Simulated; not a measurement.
Timings for W17Se36: PBE, HSE06 and more

The system is a supercell of composition W17Se36 with a charge of −2 per cell. A run at the HSE06 level (53 atoms, 1×1×1 shifted k mesh) took 2.0 min, on one NVIDIA H100 GPU and 2 threads of an AMD EPYC 7R13 (Zen 3), building on an earlier run. Every run below took under five minutes.

Cell: 53 atoms, edges of 9.750, 9.750 and 12.826 Å, angles of 90°, 90° and 120°, 19.92 Å³ per atom. Single points with forces, computed with an electronic-structure code. Settings: a 1×1×1 shifted k mesh; spin-polarised; total moment held. Each one ran with one NVIDIA H100 GPU and 2 threads of an AMD EPYC 7R13 (Zen 3).

Method  Basis                         Gap (eV)  Largest force (eV/Å)  Net moment (μB)  Wall time  Notes
LDA     PAW (an earlier set), 420 eV  0.04      0.498                 2.00             6.7 s
PBE     PAW (an earlier set), 550 eV  0.11      0.025                 2.00             7.3 s
r²SCAN  PAW (an earlier set), 500 eV  0.29      0.418                 2.00             9.1 s
HSE06   PAW (an earlier set), 420 eV  –         0.607                 –                2.0 min    started from an earlier run; also populations, field gradients and analysis of states

No ratio to PBE is drawn for r²SCAN or HSE06, since the runs differ in settings. At one k point in this cell, the results of HSE06 may be off.

Each time is the wall time of a single run on a shared host, where other jobs can slow it. Other jobs may have used the GPU too. The program was a development build of December 2026, and later builds may differ in speed. With spin, its times can include a search for a lower state. Gaps lie between the cell's highest filled and lowest empty level on the k mesh. The 1×1×1 mesh is coarse, and a denser one would cost more. The results hold for the settings shown, and need not be converged.
